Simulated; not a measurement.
# C6H21Al3O3 at 3 levels of theory: results, times and hardware

C6H21Al3O3 has 33 atoms, and is taken here as neutral and with spin multiplicity 3, which need not be its ground state. A run at the PBE0-D4/def2-SVP level (285 basis functions) took 74 s, on 4 threads of an Arm Neoverse V1. Every run below took under five minutes.

Neighbour distances: Al–O 1.88 to 1.89 Å, Al–C 1.97 to 1.98 Å, O–H 0.97 to 0.98 Å, C–H 1.11 Å. Single points, run with an electronic-structure code. Settings: def2-SVP (285 functions); unrestricted; no search from other starts. Hardware for each run: 4 threads of an Arm Neoverse V1.

| Method | Energy (hartree) | Wall time | Notes |
| --- | --- | --- | --- |
| PBE-D4 | −1192.82802 | 22 s | started from an earlier run |
| r²SCAN-D4 | −1193.47187 | 44 s | started from an earlier run |
| PBE0-D4 | −1192.92691 | 74 s |  |

No ratio to PBE-D4 is drawn for r²SCAN-D4 or PBE0-D4, because of different settings or a start from an earlier run.

The PBE0-D4 run was launched with `dft run in.yaml --threads 4 --pin off --events-out ev --progress --plain --max-ram 6963MiB`.

Each time is the wall time of a single run on a host shared with other jobs, which makes it rough. The program was a development build of December 2026, and later builds may differ in speed. The results hold for the settings shown, and need not be converged.
